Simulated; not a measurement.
# How long does PBE0 take for C2H10GaN?

C2H10GaN (SMILES [CH3][GaH-]([CH3])[NH3+]) has 14 atoms, and is taken here as neutral and with spin multiplicity 3, which need not be its ground state. A run at the PBE0/def2-TZVPD level (255 basis functions) finished in 2.2 min, on 2 threads of an Arm Neoverse V1.

Neighbour distances include: Ga–N 2.17 Å, Ga–C 1.99 Å, Ga–H 1.59 Å, N–H 1.02 Å. Single point, run with an electronic-structure code. Settings: def2-TZVPD (255 functions); unrestricted. PBE0 took 2.2 min on 2 threads of an Arm Neoverse V1. Result: energy −2061.27830 hartree.

Another geometry was used too. Neighbour distances include: Ga–N 2.21 Å, Ga–C 2.02 Å, Ga–H 1.57 Å, N–H 1.02 Å. Single point, run with an electronic-structure code. Settings: def2-SVP (124 functions); unrestricted; no search from other starts. r²SCAN-D4 took 6.0 s on 2 threads of an Arm Neoverse V1. Result: energy −2061.18591 hartree.

The PBE0/def2-TZVPD run was launched with `dft run input.yaml --threads 2 --pin off --max-ram 5220MiB --events-out events.jsonl --progress --plain --runs-dir runs`.

Times are wall-clock times, each measured once on a shared host, where other jobs can slow it. The times of the program are those of a development build of December 2026. Unless noted, its times include a search for a lower state from other starts. Results belong to these settings; their convergence is not shown here.
